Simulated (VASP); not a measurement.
# How long does r²SCAN take for YSc?

The system is a crystal of composition YSc. A run at the r²SCAN level (2 atoms, 18×18×10 k mesh) needed 8.4 min in VASP, with 1 MPI rank on an Intel Xeon.

Cell: 2 atoms, space group P-6m2, edges of 3.520, 3.520 and 5.404 Å, angles of 90°, 90° and 120°, 29.00 Å³ per atom. Single points with forces and stress, computed with VASP 6.6.1. Settings: no spin polarisation.

| Method | Basis | k mesh | Gap (eV) | Pressure (GPa) | Wall time | Hardware |
| --- | --- | --- | --- | --- | --- | --- |
| LDA | PAW (Sc_sv, Y_sv), 500 eV | 18×18×10 | none | −4.5 | 2.6 min | 1 MPI rank, AMD EPYC (Zen 5) |
| PBEsol | PAW (Sc_sv, Y_sv), 500 eV | 18×18×10 | none | −2.5 | 2.7 min | 1 MPI rank, AMD EPYC (Zen 5) |
| r²SCAN | PAW (Sc_sv, Y_sv), 520 eV | 18×18×10 | none | 0.3 | 8.4 min | 1 MPI rank, Intel Xeon |
| r²SCAN | PAW (Sc_sv, Y_sv), 520 eV | 21×21×12 | none | 0.2 | 14 min | 1 MPI rank, Intel Xeon |

No ratio to LDA is drawn for r²SCAN (18×18×10 mesh) or r²SCAN (21×21×12 mesh), since the runs differ in hardware and settings. The times of r²SCAN (18×18×10 mesh) and r²SCAN (21×21×12 mesh) include a first step with PBE, which took 1.8 min and 3.9 min.

Each step of the r²SCAN (18×18×10 mesh) run was launched with `mpirun -np 1 vasp_std > vasp.out`.

Each time is the wall time of a single run on a shared host, where other jobs can slow it. The results hold for the settings shown, and need not be converged.
